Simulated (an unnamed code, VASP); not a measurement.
# How long does r²SCAN take for Rb2NaBiF6?

The system is a crystal of composition Rb2NaBiF6. A run at the r²SCAN level (10 atoms, 4×4×4 k mesh) needed 10 min in VASP, with 1 MPI rank on an Intel Xeon Platinum 8259CL (Cascade Lake).

Starting cell: 10 atoms, space group Fm-3m, edges of 6.320 Å, angles of 60°, 17.85 Å³ per atom. Relaxation of cell and atoms, run with the unnamed code. Settings: plane waves to 420 eV with PAW; a 4×4×4 k mesh; no spin polarisation; PBE-D3(BJ). Result: relaxed volume 18.68 Å³/atom, gap 4.97 eV.

Another cell: 10 atoms, space group Fm-3m, edges of 6.458 Å, angles of 60°, 19.05 Å³ per atom. Single point with forces and stress, run with VASP 6.6.1. Settings: plane waves to 660 eV with PAW (Bi_d, F, Na_pv, Rb_sv); a 4×4×4 k mesh; no spin polarisation. r²SCAN took 10 min with 1 MPI rank on an Intel Xeon Platinum 8259CL (Cascade Lake). Result: gap 5.32 eV, pressure 1.3 GPa, largest force 1.236 eV/Å.

The forces show that the atoms are well away from equilibrium. The time of r²SCAN includes a first step with PBE, which took 2.3 min.

Each step of the r²SCAN run was launched with `mpirun -np 1 vasp_std > vasp.out`.

Each time is the wall time of a single run on a host shared with other jobs, which makes it rough. Gaps are read on the k mesh, which can miss the band edges. The results hold for the settings shown, and need not be converged.
